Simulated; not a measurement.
# What PBE and CCSD(T) cost for CH2Ga

CH2Ga has 4 atoms, and is taken here with a charge of +1 and with spin multiplicity 1. A run at the CCSD(T)/def2-QZVPP level (206 basis functions) finished in 38 s, on 1 thread of an Arm Neoverse V2. Every run below took under a minute.

Neighbour distances: Ga–C 2.01 Å, C–H 1.09 Å. Single points, computed with an electronic-structure code.

| Method | Basis | Energy (hartree) | Correlation energy (hartree) | Wall time | Hardware | Notes |
| --- | --- | --- | --- | --- | --- | --- |
| PBE | cc-pVDZ (51 functions) | −1963.38923 | – | 26 s | 1 thread, Arm Neoverse N1 | unrestricted |
| r²SCAN | cc-pVDZ (51 functions) | −1963.69935 | – | 41 s | 1 thread, Arm Neoverse N1 | unrestricted |
| HF | cc-pVDZ (51 functions) | −1961.91602 | – | 6.0 s | 1 thread, Arm Neoverse N1 | unrestricted |
| B3LYP | cc-pVDZ (51 functions) | −1963.79125 | – | 25 s | 1 thread, Arm Neoverse N1 | unrestricted |
| PBE0 | cc-pVDZ (51 functions) | −1963.43547 | – | 17 s | 1 thread, Arm Neoverse N1 | unrestricted |
| ωB97M-V | cc-pVDZ (51 functions) | −1963.60751 | – | 56 s | 1 thread, Arm Neoverse N1 | unrestricted |
| B2PLYP | cc-pVDZ (51 functions) | −1963.27855 | – | 26 s | 1 thread, Arm Neoverse N1 | 15 frozen orbitals; unrestricted |
| RPA@PBE | cc-pVDZ (51 functions) | −1962.16907 | −0.28460 | 30 s | 1 thread, Arm Neoverse N1 | 15 frozen orbitals; unrestricted |
| CCSD(T) | cc-pVDZ (51 functions) | −1962.09364 | −0.20787 | 19 s | 1 thread, Arm Neoverse N1 | no frozen orbitals; also forces |
| CCSD(T) | def2-QZVPP (206 functions) | −1962.19007 | −0.21732 | 38 s | 1 thread, Arm Neoverse V2 | 15 frozen orbitals |
| CCSDT(Q) | cc-pVDZ (51 functions) | −1962.06557 | −0.17980 | 8.0 s | 1 thread, Arm Neoverse N1 | 15 frozen orbitals |

No ratio to PBE/cc-pVDZ is drawn for the higher levels, because of different hardware or settings or searches for a lower state. ⟨S²⟩ of the unrestricted determinant reaches 1.03, against 0.00 for a pure spin state.

The CCSD(T)/def2-QZVPP run was launched with `dft run in.yaml --threads 1 --pin off --events-out ev --progress --plain --max-ram 2393MiB`.

Each time is the wall time of a single run on a host shared with other jobs, which makes it rough. The program was a development build of December 2026, and later builds may differ in speed. Unless noted, its times include a search for a lower state from other starts. Results belong to these settings; their convergence is not shown here.
